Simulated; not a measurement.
# Timings for CHFSi: PBE, CCSD(T) and more

CHFSi has 4 atoms, and is taken here as neutral and with spin multiplicity 1. A run at the CCSD(T)/def2-TZVPP level (118 basis functions) took 4.9 s, on 2 threads of an Arm Neoverse V1.

Neighbour distances: Si–F 1.59 Å, Si–C 1.78 Å, Si–H 1.48 Å. Single points, computed with an electronic-structure code. Settings: def2-TZVPP (118 functions). Hardware for each run: 2 threads of an Arm Neoverse V1.

| Method | Energy (hartree) | Correlation energy (hartree) | HOMO–LUMO gap (eV) | Wall time | Notes |
| --- | --- | --- | --- | --- | --- |
| PBE-D4 | −427.64061 | – | – | 1.8 s |  |
| r²SCAN-D4 | −427.83764 | – | – | 3.9 s |  |
| B3LYP-D4 | −427.96161 | – | – | 1.3 s |  |
| PBE0-D4 | −427.66311 | – | 2.61 | 1.2 s |  |
| ωB97M-V | −427.87977 | – | – | 11 s |  |
| CCSD(T) | −427.25952 | −0.53025 | – | 4.9 s | 7 frozen orbitals |

At the same numerical settings on the same kind of machine, r²SCAN-D4 took about 2.2 times as long as PBE-D4, ωB97M-V about 6.0 times and CCSD(T) about 2.8 times.

The CCSD(T) run was launched with `dft run in.yaml --threads 2 --pin off --events-out ev --progress --plain --max-ram 4352MiB`.

Each time is the wall time of a single run on a shared host, where other jobs can slow it. The times of the program are those of a development build of December 2026. Unless noted, its times include a search for a lower state from other starts. The results hold for the settings shown, and need not be converged.
